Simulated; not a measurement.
# Li8Sn: results and run times by method

Li8Sn has 9 atoms, and is taken here as neutral and with spin multiplicity 1. A run at the CCSD(T)/def2-TZVPP level (202 basis functions) took 2.6 min, on 4 threads of an Arm Neoverse V1, building on an earlier run. Every run below took under five minutes.

Neighbour distances: Li–Sn 2.55 to 2.80 Å, Li–Li 2.71 to 3.12 Å. Single points, computed with an electronic-structure code. Settings: no search from other starts; core potential; started from an earlier run. Each one ran with 4 threads of an Arm Neoverse V1.

| Method | Basis | Energy (hartree) | Correlation energy (hartree) | HOMO–LUMO gap (eV) | Dipole (D) | Wall time | Notes |
| --- | --- | --- | --- | --- | --- | --- | --- |
| PBE-D4 | def2-TZVP (162 functions) | −274.35620 | – | 0.50 | 3.13 | 2.5 s | also forces |
| r²SCAN-D4 | def2-TZVP (162 functions) | −274.57285 | – | 0.65 | – | 4.9 s |  |
| CAM-B3LYP-D4 | def2-TZVP (162 functions) | −274.38655 | – | 2.73 | – | 3.6 s |  |
| HSE06-D4 | def2-TZVP (162 functions) | −274.38749 | – | 0.77 | – | 2.8 s |  |
| PBE0-D4 | def2-TZVP (162 functions) | −274.39603 | – | 1.40 | – | 2.8 s |  |
| CCSD(T) | def2-TZVPP (202 functions) | −273.75969 | −0.76788 | – | – | 2.6 min | 4 frozen orbitals |

No ratio to PBE-D4/def2-TZVP is drawn for the higher levels, since the runs differ in settings.

The CCSD(T)/def2-TZVPP run was launched with `dft run in.yaml --threads 4 --pin off --events-out ev --progress --plain --max-ram 3916MiB`.

Each time is the wall time of a single run on a host shared with other jobs, which makes it rough. The program was a development build of December 2026, and later builds may differ in speed. The results hold for the settings shown, and need not be converged.
